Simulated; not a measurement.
Timings for Mg2S3: PBE, HSE06 and more

The system is a crystal of composition Mg2S3. A run at the HSE06 level (5 atoms, 6×6×6 k mesh) took 27 min, on 1 thread of an Intel Xeon at 2.7 GHz.

Cell: 5 atoms, space group R-3m, edges of 7.905 Å, angles of 28.3°, 19.61 Å³ per atom. Single points, run with an electronic-structure code. Settings: no spin polarisation. Hardware for each run: 1 thread of an Intel Xeon at 2.7 GHz.

Method  Basis        k mesh    Gap (eV)  Pressure (GPa)  Largest force (eV/Å)  Wall time  Notes
PBE     PAW, 420 eV  12×12×12  1.32      –               –                     17 s       started from an earlier run; also bands on a path
r²SCAN  PAW, 500 eV  12×12×12  1.80      −1.3            0.196                 47 s       also forces and stress
HSE06   PAW, 420 eV  6×6×6     2.40      −1.6            0.355                 27 min     also forces, stress, bands on a path, DOS, populations and fields on a grid

No ratio to PBE is drawn for r²SCAN or HSE06, since the runs differ in settings.

The HSE06 run was launched with:
    dft run input.yaml --threads 1 --pin off --max-ram 2560MiB --backend cpu --events-out ev --progress --plain --runs-dir out

Times are wall-clock times, each measured once on a host shared with other jobs, which makes it rough. The program was a development build of December 2026, and later builds may differ in speed. Gaps are read on the k mesh, which can miss the band edges. Results belong to these settings; their convergence is not shown here.
